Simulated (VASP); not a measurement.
What PBEsol and r²SCAN cost for Be18CH4

The system is a slab of composition Be18CH4. A run at the r²SCAN-D3(BJ) level (23 atoms, 3×2×1 k mesh) finished in 15 min in VASP, with 1 MPI rank on an Intel Xeon Platinum 8259CL (Cascade Lake).

Cell: 23 atoms, edges of 4.580, 6.870 and 16.588 Å, angles of 90°, 90° and 60°. Single point with forces and stress, run with VASP 6.6.1. Settings: plane waves to 520 eV with PAW (Be, C, H); a 5×4×1 k mesh; no spin polarisation. PBEsol took 5.2 min with 1 MPI rank on an Intel Xeon Platinum 8559C (Emerald Rapids). Result: no gap, largest force 0.031 eV/Å.

Another structure of this composition: 23 atoms, edges of 4.580, 6.870 and 14.588 Å, angles of 90°, 90° and 60°. Single point with forces and stress, run with VASP 6.6.1. Settings: plane waves to 520 eV with PAW (Be, C, H); a 3×2×1 k mesh; no spin polarisation. r²SCAN-D3(BJ) took 15 min with 1 MPI rank on an Intel Xeon Platinum 8259CL (Cascade Lake). Result: no gap, largest force 0.063 eV/Å.

The time of r²SCAN-D3(BJ) includes a first step with PBE, which took 3.4 min.

Each step of the r²SCAN-D3(BJ) run was launched with:
    mpirun -np 1 vasp_std > vasp.out

Each time is the wall time of a single run on a shared host, where other jobs can slow it. The 3×2×1 mesh is coarse, and a denser one would cost more. The results hold for the settings shown, and need not be converged.
